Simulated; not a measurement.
What PBE and r²SCAN cost for Rh2

The system is a wire of composition Rh2. A relaxation of the atoms and part of the cell at the r²SCAN level (2 atoms, 1×1×13 k mesh) took 5.2 min, on 2 threads of an Intel Xeon at 2.7 GHz. Every run below took under ten minutes.

Starting cell: 2 atoms, edges of 9.000, 9.300 and 4.836 Å, angles of 90°. Relaxation of the atoms and part of the cell, run with an electronic-structure code. Further output: populations and fields on a grid. Settings: plane waves to 500 eV with PAW; a 1×1×13 k mesh; spin-polarised. r²SCAN took 5.2 min on 2 threads of an Intel Xeon at 2.7 GHz. Result: no gap, net moment 4.00 μB.

Another structure of this composition, at the start: 2 atoms, edges of 11.200, 9.300 and 2.584 Å, angles of 90°. Relaxation of the atoms and part of the cell, computed with an electronic-structure code. Further output: populations and fields on a grid. Settings: plane waves to 420 eV with PAW; a 1×1×25 k mesh; spin-polarised. PBE took 38 s on 2 threads of an AMD EPYC 7R13 (Zen 3). Result: no gap, net moment 2.79 μB.

The r²SCAN run was launched with:
    dft run input.yaml --threads 2 --pin off --max-ram 5120MiB --backend cpu --events-out ev --progress --plain --runs-dir out

Times are wall-clock times, each measured once on a shared host, where other jobs can slow it. The program was a development build of December 2026, and later builds may differ in speed. With spin, its times can include a search for a lower state. The 1×1×13 and 1×1×25 meshes are coarse, and a denser one would cost more. Some runs may not have reached the lowest state. The results hold for the settings shown, and need not be converged.
